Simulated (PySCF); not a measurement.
# C3H11AlO at 5 levels of theory: results, times and hardware

C3H11AlO (SMILES CC[O+](C)[AlH3-]) has 16 atoms, and is taken here as neutral and with spin multiplicity 1. A run at the B2PLYP/def2-TZVP level (227 basis functions) needed 5.2 min in PySCF, on 1 thread of an Intel Xeon at 2.7 GHz. Every run below took under ten minutes.

Neighbour distances include: Al–O 1.88 Å, C–O 1.41 to 1.42 Å, C–C 1.52 Å, Al–H 1.57 to 1.58 Å. Single points, computed with PySCF 2.14.0. Each run used 1 thread of an Intel Xeon at 2.7 GHz.
- PBE (6-31G, 71 functions; also forces): 42 s; energy −438.06989 hartree, HOMO–LUMO gap 5.80 eV, dipole 5.48 D
- HF (def2-SVP, 129 functions; also forces): 25 s; energy −436.55040 hartree, HOMO–LUMO gap 14.07 eV, dipole 5.79 D
- B3LYP (6-31G*, 101 functions; Cartesian functions; also forces): 69 s; energy −438.57760 hartree, HOMO–LUMO gap 7.49 eV, dipole 5.50 D
- PBE0 (def2-SVP, 129 functions; also forces): 82 s; energy −437.99520 hartree, HOMO–LUMO gap 7.86 eV, dipole 5.55 D
- B2PLYP (def2-TZVP, 227 functions; 9 frozen orbitals): 5.2 min; energy −438.35097 hartree

At the same numerical settings on the same kind of machine, PBE0/def2-SVP took about 3.3 times as long as HF/def2-SVP. No ratio to HF/def2-SVP is drawn for B3LYP/6-31G* or B2PLYP/def2-TZVP, since the runs differ in settings.

The B2PLYP/def2-TZVP run was launched with `OMP_NUM_THREADS=1 python job.py`.

Times are wall-clock times, each measured once on a host shared with other jobs, which makes it rough. The results hold for the settings shown, and need not be converged.
